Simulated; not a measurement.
# Hf2Rh at 2 levels of theory: results, times and hardware

The system is a periodic cell of composition Hf2Rh. A relaxation of cell and atoms at the r²SCAN level (24 atoms, 6×6×6 k mesh) finished in 12 min, on 4 threads of an Arm Neoverse V1.

Starting cell: 24 atoms, space group Fd-3m, edges of 8.750 Å, angles of 60°, 19.74 Å³ per atom. Relaxations of cell and atoms, computed with an electronic-structure code. Settings: a 6×6×6 k mesh; no spin polarisation. Each run used 4 threads of an Arm Neoverse V1.

| Method | Basis | Relaxed volume (Å³/atom) | Gap (eV) | Wall time |
| --- | --- | --- | --- | --- |
| PBE | PAW, 420 eV | 19.68 | none | 6.7 min |
| r²SCAN | PAW, 500 eV | 19.40 | none | 12 min |

No cost ratio is given, since the runs differ in settings.

The r²SCAN run was launched with `dft run input.yaml --threads 4 --pin off --max-ram 8192MiB --backend cpu --events-out ev --progress --plain --runs-dir out`.

Times are wall-clock times, each measured once on a host shared with other jobs, which makes it rough. The program was a development build of December 2026, and later builds may differ in speed. Results belong to these settings; their convergence is not shown here.
